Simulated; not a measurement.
# The cost of calculations on SiHBrF2

SiHBrF2 has 5 atoms, and is taken here as neutral and with spin multiplicity 1. A run at the CCSD(T)/def2-TZVPP level (166 basis functions) took 35 s, on 4 threads of an Arm Neoverse V1. Every run below took under a minute.

Neighbour distances: Si–F 1.61 Å, Br–H 1.42 Å. No bond of normal length joins SiF2 and HBr, which come within 3.24 Å. The geometry need not be a minimum. Single points, run with an electronic-structure code. Each run used 4 threads of an Arm Neoverse V1.

| Method | Basis | Energy (hartree) | Correlation energy (hartree) | HOMO–LUMO gap (eV) | Wall time | Notes |
| --- | --- | --- | --- | --- | --- | --- |
| BLYP-D4 | def2-TZVPP (166 functions) | −3064.16248 | – | – | 0.95 s |  |
| PBE-D4 | def2-TZVPP (166 functions) | −3063.41564 | – | – | 0.95 s |  |
| B97M-V | def2-TZVPP (166 functions) | −3063.52540 | – | – | 4.4 s |  |
| r²SCAN-D4 | def2-TZVPP (166 functions) | −3064.01000 | – | – | 2.2 s |  |
| HF | STO-3G (38 functions) | −3026.91578 | – | – | 0.10 s |  |
| B3LYP-D4 | def2-TZVPP (166 functions) | −3064.19363 | – | – | 1.7 s |  |
| PBE0-D4 | def2-TZVPP (166 functions) | −3063.52540 | – | 6.15 | 1.6 s |  |
| ωB97M-V | def2-TZVPP (166 functions) | −3063.93215 | – | – | 4.9 s |  |
| PBE-QIDH | def2-TZVPP (166 functions) | −3063.10499 | – | – | 2.6 s | 16 frozen orbitals |
| MP2 | def2-QZVPP (303 functions) | −3062.34553 | −1.26577 | – | 7.5 s | 16 frozen orbitals |
| RPA@PBE | def2-TZVPP (166 functions) | −3062.30699 | −1.35341 | – | 2.2 s | 16 frozen orbitals |
| CCSD(T) | def2-TZVPP (166 functions) | −3061.94617 | −0.93526 | – | 35 s | 16 frozen orbitals |

With matching settings and hardware, PBE-QIDH/def2-TZVPP took about 0.59 times as long as B97M-V/def2-TZVPP, RPA@PBE/def2-TZVPP about 0.51 times and CCSD(T)/def2-TZVPP about 7.9 times. A ratio under one can come from fewer iterations or a quieter host. No ratio to B97M-V/def2-TZVPP is drawn for MP2/def2-QZVPP, since the runs differ in settings.

The CCSD(T)/def2-TZVPP run was launched with `dft run in.yaml --threads 4 --pin off --events-out ev --progress --plain --max-ram 9574MiB`.

Times are wall-clock times, each measured once on a host shared with other jobs, which makes it rough. The times of the program are those of a development build of December 2026. Unless noted, its times include a search for a lower state from other starts. Results belong to these settings; their convergence is not shown here.
